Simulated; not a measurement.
ScSiH3OClF: results and run times by method

ScSiH3OClF has 8 atoms, and is taken here with a charge of +1 and with spin multiplicity 2. A run at the CCSD(T)/def2-TZVPP level (252 basis functions) needed 24 s, on one NVIDIA H100 GPU and 2 threads of an AMD EPYC 7R13 (Zen 3). Every run below took under five minutes.

Neighbour distances include: Sc–Cl 2.31 Å, Sc–Si 3.50 Å, Sc–F 1.83 Å, Sc–O 1.86 Å. Single points, computed with an electronic-structure code. Settings: unrestricted.

Method     Basis                       Energy (hartree)  Correlation energy (hartree)  Wall time  Hardware                                            Notes
PBE-D4     def2-TZVPP (252 functions)  −1686.55031       –                             34 s       2 threads, AMD EPYC 7R13 (Zen 3)
r²SCAN-D4  def2-TZVPP (252 functions)  −1687.11116       –                             69 s       2 threads, AMD EPYC 7R13 (Zen 3)
B3LYP-D4   def2-TZVPP (252 functions)  −1687.33170       –                             69 s       2 threads, AMD EPYC 7R13 (Zen 3)
PBE0-D4    def2-TZVPP (252 functions)  −1686.62113       –                             49 s       2 threads, AMD EPYC 7R13 (Zen 3)
ωB97M-V    def2-TZVPP (252 functions)  −1687.10313       –                             1.9 min    2 threads, AMD EPYC 7R13 (Zen 3)
B2PLYP     def2-TZVPP (252 functions)  −1686.74465       –                             81 s       2 threads, AMD EPYC 7R13 (Zen 3)                    17 frozen orbitals
MP2        def2-QZVPP (437 functions)  −1685.45656       −1.14194                      24 s       1 × NVIDIA H100 + 2 threads, AMD EPYC 7R13 (Zen 3)  17 frozen orbitals
CCSD(T)    def2-TZVPP (252 functions)  −1685.41197       −1.14248                      24 s       1 × NVIDIA H100 + 2 threads, AMD EPYC 7R13 (Zen 3)  17 frozen orbitals

No ratio to PBE-D4/def2-TZVPP is drawn for the higher levels, because of different hardware or settings or searches for a lower state. The T1 diagnostic reaches 0.053, so coupled cluster is less dependable here than usual.

The CCSD(T)/def2-TZVPP run was launched with:
    dft run in.yaml --threads 2 --pin off --events-out ev --progress --plain --max-ram 22528MiB --backend cuda --devices 0, --max-vram 18GiB

Times are wall-clock times, each measured once on a host shared with other jobs, which makes it rough. Other jobs may have used the GPU too. The times of the program are those of a development build of December 2026. Unless noted, its times include a search for a lower state from other starts. The results hold for the settings shown, and need not be converged.
